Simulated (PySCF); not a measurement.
# How long does PBE0 take for C7H12?

C7H12 (SMILES C=C(C)C=C(C)C) has 19 atoms, and is taken here as neutral and with spin multiplicity 1. An NMR calculation at the PBE0/pcSseg-1 level (179 basis functions) took 23 s in PySCF, on 1 thread of an Arm Neoverse V2. Every run below took under five minutes.

Neighbour distances: C–C 1.34 to 1.50 Å, C–H 1.08 to 1.09 Å. NMR calculations with field gradients, run with PySCF 2.14.0 (with in-house routines). Settings: density fitting. Hardware for each run: 1 thread of an Arm Neoverse V2.
- revPBE (pcSseg-1, 179 functions; also a triplet excitation): 36 s; mean C shielding 94.6 ppm, mean H shielding 28.87 ppm, HOMO–LUMO gap 3.85 eV
- PBE0 (pcSseg-1, 179 functions): 23 s; mean C shielding 97.0 ppm, mean H shielding 28.82 ppm, HOMO–LUMO gap 5.73 eV
- ωB97X-D (IGLO-II, 226 functions; continuum solvent, methanol): 62 s; mean C shielding 99.1 ppm, mean H shielding 29.28 ppm, HOMO–LUMO gap 9.18 eV

No ratio to revPBE/pcSseg-1 is drawn for PBE0/pcSseg-1 or ωB97X-D/IGLO-II, since the runs differ in settings.

Times are wall-clock times, each measured once on a shared host, where other jobs can slow it. Results belong to these settings; their convergence is not shown here.
